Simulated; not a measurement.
# How long does CCSD(T) take for C2H8BMgS?

C2H8BMgS (SMILES CCB[SH+][MgH]) has 13 atoms, and is taken here with a charge of +1 and with spin multiplicity 1. A run at the CCSD(T)/def2-SVP level (118 basis functions) took 15 s, on 2 threads of an Arm Neoverse V2. Every run below took under a minute.

Neighbour distances include: Mg–S 2.52 Å, B–S 1.86 Å, C–C 1.52 Å, B–C 1.54 Å. Single points, computed with an electronic-structure code. Hardware for each run: 2 threads of an Arm Neoverse V2.
- MP2 (def2-TZVPP, 279 functions; 9 frozen orbitals): 6.6 s; energy −702.89243 hartree, correlation energy −0.82402 hartree
- CCSD(T) (def2-SVP, 118 functions; 9 frozen orbitals): 15 s; energy −702.37215 hartree, correlation energy −0.62372 hartree

No cost ratio is given, since the runs differ in settings.

The CCSD(T)/def2-SVP run was launched with `dft run input.yaml --threads 2 --pin off --max-ram 4350MiB --events-out events.jsonl --progress --plain --runs-dir runs`.

Each time is the wall time of a single run on a shared host, where other jobs can slow it. The program was a development build of December 2026, and later builds may differ in speed. Unless noted, its times include a search for a lower state from other starts. The results hold for the settings shown, and need not be converged.
